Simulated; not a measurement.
# Timings for CH3ClFOSTa: r²SCANh and HSE06

CH3ClFOSTa (SMILES C[O][Ta]([F])(=[S])[Cl]) has 9 atoms, and is taken here as neutral and with spin multiplicity 3, which need not be its ground state. A run at the HSE06-D3(BJ)/def2-TZVPP level (275 basis functions) needed 31 s, on one NVIDIA H100 GPU and 2 threads of an AMD EPYC 7R13 (Zen 3). Every run below took under five minutes.

Neighbour distances include: Ta–Cl 2.29 Å, Ta–S 2.16 Å, Ta–F 1.87 Å, Ta–O 1.85 Å. Single point with forces, computed with an electronic-structure code. Settings: def2-TZVPP (275 functions); unrestricted; core potential. HSE06-D3(BJ) took 31 s on one NVIDIA H100 GPU and 2 threads of an AMD EPYC 7R13 (Zen 3). Result: energy −1130.09627 hartree, dipole 3.00 D.

A busy host probably lengthened the run of HSE06-D3(BJ).

Another geometry was used too. Neighbour distances include: Ta–Cl 2.29 Å, Ta–S 2.10 Å, Ta–F 1.92 Å, Ta–O 1.70 Å. The geometry need not be a minimum. Single point with forces, computed with an electronic-structure code. Settings: def2-TZVP (225 functions); restricted open-shell; core potential. r²SCANh-D3(BJ)-ATM took 2.2 min on 2 threads of an AMD EPYC 7R13 (Zen 3). Result: energy −1130.39680 hartree, dipole 4.59 D.

The HSE06-D3(BJ)/def2-TZVPP run was launched with `dft run in.yaml --threads 2 --pin off --events-out ev --progress --plain --max-ram 32768MiB --backend cuda --devices 0, --max-vram 18GiB`.

Each time is the wall time of a single run on a host shared with other jobs, which makes it rough. Other jobs may have used the GPU too. The times of the program are those of a development build of December 2026. Unless noted, its times include a search for a lower state from other starts. The results hold for the settings shown, and need not be converged.
